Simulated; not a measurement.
# How long does r²SCAN take for RbCrO3F?

The system is a periodic cell of composition RbCrO3F. A run at the r²SCAN level (24 atoms, 3×3×3 k mesh) finished in 2.4 min, on 1 thread of an Arm Neoverse V2.

Cell: 24 atoms, space group P2_12_12_1, edges of 7.135, 7.829 and 8.116 Å, angles of 90°, 18.89 Å³ per atom. Single points with forces, stress, populations and field gradients, run with an electronic-structure code. Settings: a 3×3×3 k mesh; no spin polarisation. Hardware for each run: 1 thread of an Arm Neoverse V2.

| Method | Basis | Gap (eV) | Pressure (GPa) | Largest force (eV/Å) | Wall time |
| --- | --- | --- | --- | --- | --- |
| PBE | PAW, 420 eV | 2.77 | −1.7 | 0.694 | 70 s |
| r²SCAN | PAW, 500 eV | 3.03 | −4.9 | 1.334 | 2.4 min |

No cost ratio is given, since the runs differ in settings. The forces show that the atoms are well away from equilibrium.

The r²SCAN run was launched with `dft run input.yaml --threads 1 --pin off --max-ram 2560MiB --backend cpu --events-out ev --progress --plain --runs-dir out`.

Each time is the wall time of a single run on a host shared with other jobs, which makes it rough. The program was a development build of December 2026, and later builds may differ in speed. Gaps are read on the k mesh, which can miss the band edges. The results hold for the settings shown, and need not be converged.
